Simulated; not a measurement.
# NiIn32P32: results and run times by method

The system is a supercell of composition NiIn32P32 with a charge of +2 per cell. A run at the HSE06 level (65 atoms, 1×1×1 shifted k mesh) finished in 75 s, on one NVIDIA H100 GPU and 4 threads of an AMD EPYC 7R13 (Zen 3). Every run below took under five minutes.

Cell: 65 atoms, edges of 11.756 Å, angles of 90°, 25.00 Å³ per atom. Single point with forces, populations, fields on a grid and analysis of states, run with an electronic-structure code. Settings: plane waves to 420 eV with PAW; a 1×1×1 shifted k mesh; no spin polarisation; symmetry off. HSE06 took 75 s on one NVIDIA H100 GPU and 4 threads of an AMD EPYC 7R13 (Zen 3). Result: gap 0.62 eV, largest force 0.281 eV/Å.

Starting cell: 65 atoms, edges of 11.756 Å, angles of 90°, 25.00 Å³ per atom. Its atoms' positions may differ from those above. Relaxation of the atoms, run with an electronic-structure code. Further output: populations. Settings: plane waves to 420 eV with PAW; a 1×1×1 shifted k mesh; no spin polarisation; symmetry off. PBEsol took 65 s on one NVIDIA H100 GPU and 4 threads of an AMD EPYC 7R13 (Zen 3). Result: gap 0.20 eV.

The HSE06 run was launched with `dft run in.yaml --threads 4 --pin off --max-ram 42750MiB --runs-dir r --events-out ev --progress --plain --backend cuda --devices 0, --max-vram 37GiB`.

Each time is the wall time of a single run on a host shared with other jobs, which makes it rough. Other jobs may have used the GPU too. The program was a development build of December 2026, and later builds may differ in speed. Gaps lie between the cell's highest filled and lowest empty level on the k mesh. Results belong to these settings; their convergence is not shown here.
